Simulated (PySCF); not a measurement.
# Timings for C14H11N3O: PBE, B3LYP and more

C14H11N3O (SMILES Oc1ccccc1C=Nc1nc2ccccc2[nH]1) has 29 atoms, and is taken here as neutral and with spin multiplicity 1. An NMR calculation at the B3LYP/pcSseg-1 level (361 basis functions) took 6.6 min in PySCF, on 1 thread of an AMD EPYC 9R14 (Zen 4). Every run below took under ten minutes.

Neighbour distances include: C–O 1.34 Å, C–N 1.29 to 1.37 Å, C–C 1.38 to 1.43 Å, O–H 0.99 Å. NMR calculations, computed with PySCF 2.14.0 (with in-house routines). Settings: pcSseg-1 (361 functions); density fitting. Hardware for each run: 1 thread of an AMD EPYC 9R14 (Zen 4).
- PBE: 6.9 min; mean C shielding 47.2 ppm, mean H shielding 23.37 ppm, HOMO–LUMO gap 2.40 eV
- B3LYP: 6.6 min; mean C shielding 43.2 ppm, mean H shielding 23.54 ppm, HOMO–LUMO gap 3.60 eV
- PBE0: 3.8 min; mean C shielding 48.9 ppm, mean H shielding 23.29 ppm, HOMO–LUMO gap 3.93 eV

No ratio to PBE is drawn for B3LYP or PBE0, because of possibly different loads on the hosts. A busy host probably lengthened the runs of PBE, B3LYP and PBE0.

Each time is the wall time of a single run on a host shared with other jobs, which makes it rough. The results hold for the settings shown, and need not be converged.
